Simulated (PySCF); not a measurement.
# C4H2F3N2: results and run times by method

C4H2F3N2 (SMILES FC(F)(F)c1ncc[n-]1) has 11 atoms, and is taken here with a charge of −1 and with spin multiplicity 1. An NMR calculation at the PBE0/6-31G* level (130 basis functions) finished in 14 s in PySCF, on 1 thread of an AMD EPYC 7B13 (Zen 3). Every run below took under a minute.

Neighbour distances: C–F 1.35 to 1.37 Å, C–N 1.34 to 1.35 Å, C–C 1.38 to 1.47 Å, C–H 1.08 Å. NMR calculations, computed with PySCF 2.14.0 (with in-house routines). Settings: density fitting. Each one ran with 1 thread of an AMD EPYC 7B13 (Zen 3).

| Method | Basis | Mean C shielding (ppm) | Mean H shielding (ppm) | HOMO–LUMO gap (eV) | Wall time |
| --- | --- | --- | --- | --- | --- |
| PBE0 | 6-31G* (130 functions) | 71.7 | 26.04 | 7.32 | 14 s |
| ωB97X-D | pcSseg-1 (163 functions) | 51.3 | 25.05 | 10.89 | 21 s |

No cost ratio is given, since the runs differ in settings.

Times are wall-clock times, each measured once on a shared host, where other jobs can slow it. The results hold for the settings shown, and need not be converged.
